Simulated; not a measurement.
# What PBE and r²SCAN cost for Cl2F

The system is a crystal of composition Cl2F. A relaxation of cell and atoms at the r²SCAN level (3 atoms, 8×8×8 k mesh) took 21 s, on 2 threads of an Arm Neoverse V1, building on an earlier run. Every run below took under a minute.

Starting cell: 3 atoms, space group Fm-3m, edges of 4.668 Å, angles of 60°, 23.97 Å³ per atom. Relaxation of cell and atoms, run with an electronic-structure code. Further output: DOS, Bader charges, populations and fields on a grid. Settings: plane waves to 500 eV with PAW; an 8×8×8 k mesh; no spin polarisation; started from an earlier run. r²SCAN took 21 s on 2 threads of an Arm Neoverse V1. Result: relaxed volume 17.89 Å³/atom, no gap.

Starting cell: 3 atoms, space group Fm-3m, edges of 4.910 Å, angles of 60°, 27.89 Å³ per atom. Relaxation of cell and atoms, computed with an electronic-structure code. Further output: populations. Settings: plane waves to 420 eV with PAW; a 4×4×4 k mesh; spin-polarised. PBE-D3(BJ) took 28 s on 1 thread of an Intel Xeon at 2.5 GHz (Skylake/Cascade Lake). Result: relaxed volume 20.10 Å³/atom, no gap, net moment 3.00 μB.

The r²SCAN run was launched with `dft run input.yaml --threads 2 --pin off --max-ram 2560MiB --backend cpu --events-out ev --progress --plain --runs-dir out`.

Times are wall-clock times, each measured once on a shared host, where other jobs can slow it. The program was a development build of December 2026, and later builds may differ in speed. The results hold for the settings shown, and need not be converged.
